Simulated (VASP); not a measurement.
# Timings for Cu5BN: PBE, r²SCAN and more

The system is a slab of composition Cu5BN. A run at the r²SCAN level (7 atoms, 14×14×1 k mesh) needed 23 min in VASP, with 1 MPI rank on an AMD EPYC (Zen 5).

Starting cell: 7 atoms, edges of 2.504, 2.504 and 30.000 Å, angles of 90°, 90° and 60°. Relaxations of the atoms, run with VASP 6.6.1. Settings: plane waves to 450 eV with PAW (B, Cu, N); a 14×14×1 k mesh; no spin polarisation.

| Method | Gap (eV) | Wall time | Hardware |
| --- | --- | --- | --- |
| LDA | none | 50 min | 1 MPI rank, Intel Xeon Platinum 8259CL (Cascade Lake) |
| PBE-D4 | none | 30 min | 1 MPI rank, Intel Xeon Platinum 8488C (Sapphire Rapids) |

No cost ratio is given, since the runs differ in hardware.

Cell: 7 atoms, edges of 2.504, 2.504 and 30.000 Å, angles of 90°, 90° and 60°. Its atoms' positions may differ from those above. Single point with forces, stress and fields on a grid, computed with VASP 6.6.1. Settings: plane waves to 580 eV with PAW (B, Cu, N); a 14×14×1 k mesh; no spin polarisation. r²SCAN took 23 min with 1 MPI rank on an AMD EPYC (Zen 5). Result: no gap, largest force 0.111 eV/Å.

The time of r²SCAN includes a first step with PBE, which took 7.6 min.

Each step of the r²SCAN run was launched with `mpirun -np 1 vasp_std > vasp.out`.

Each time is the wall time of a single run on a shared host, where other jobs can slow it. Results belong to these settings; their convergence is not shown here.
